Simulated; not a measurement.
How long does PBE0 take for B4H10?

B4H10 has 14 atoms, and is taken here with a charge of +1 and with spin multiplicity 2. A run at the PBE0-D4/def2-TZVP level (184 basis functions) took 3.2 s, on 4 threads of an Arm Neoverse V2, building on an earlier run.

Neighbour distances: B–B 1.72 to 1.84 Å, B–H 1.20 to 1.42 Å. Single points, computed with an electronic-structure code. Settings: def2-TZVP (184 functions); unrestricted; no search from other starts; started from an earlier run. Each one ran with 4 threads of an Arm Neoverse V2.

Method     Energy (hartree)  Wall time
PBE-D4     −104.82728        2.7 s
r²SCAN-D4  −104.93199        4.9 s
PBE0-D4    −104.85116        3.2 s

No ratio to PBE-D4 is drawn for r²SCAN-D4 or PBE0-D4, because of a start from an earlier run.

The PBE0-D4 run was launched with:
    dft run in.yaml --threads 4 --pin off --events-out ev --progress --plain --max-ram 3916MiB

Times are wall-clock times, each measured once on a host shared with other jobs, which makes it rough. The times of the program are those of a development build of December 2026. The results hold for the settings shown, and need not be converged.
